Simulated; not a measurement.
# NaSi15C16 at 3 levels of theory: results, times and hardware

The system is a supercell of composition NaSi15C16 with a charge of +2 per cell. A run at the HSE06 level (32 atoms, 1×1×1 shifted k mesh) needed 29 s, on one NVIDIA H100 GPU and 2 threads of an AMD EPYC 7R13 (Zen 3), building on an earlier run.

Cell: 32 atoms, edges of 7.586 Å, angles of 109.5°, 10.50 Å³ per atom. Single points with forces, run with an electronic-structure code. Settings: a 1×1×1 shifted k mesh; spin-polarised; total moment held. Each one ran with one NVIDIA H100 GPU and 2 threads of an AMD EPYC 7R13 (Zen 3).

| Method | Basis | Gap (eV) | Largest force (eV/Å) | Net moment (μB) | Wall time | Notes |
| --- | --- | --- | --- | --- | --- | --- |
| PBE | PAW (an earlier set), 550 eV | 0.14 | 0.004 | 1.00 | 7.6 s |  |
| r²SCAN | PAW (an earlier set), 500 eV | 0.25 | 0.114 | 1.00 | 6.8 s |  |
| HSE06 | PAW (an earlier set), 420 eV | – | 0.216 | – | 29 s | started from an earlier run; also populations, field gradients and analysis of states |

No ratio to PBE is drawn for r²SCAN or HSE06, since the runs differ in settings. At one k point in this cell, the results of HSE06 may be off.

Times are wall-clock times, each measured once on a shared host, where other jobs can slow it. Other jobs may have used the GPU too. The times of the program are those of a development build of December 2026. With spin, its times can include a search for a lower state. Gaps lie between the cell's highest filled and lowest empty level on the k mesh. The 1×1×1 mesh is coarse, and a denser one would cost more. The results hold for the settings shown, and need not be converged.
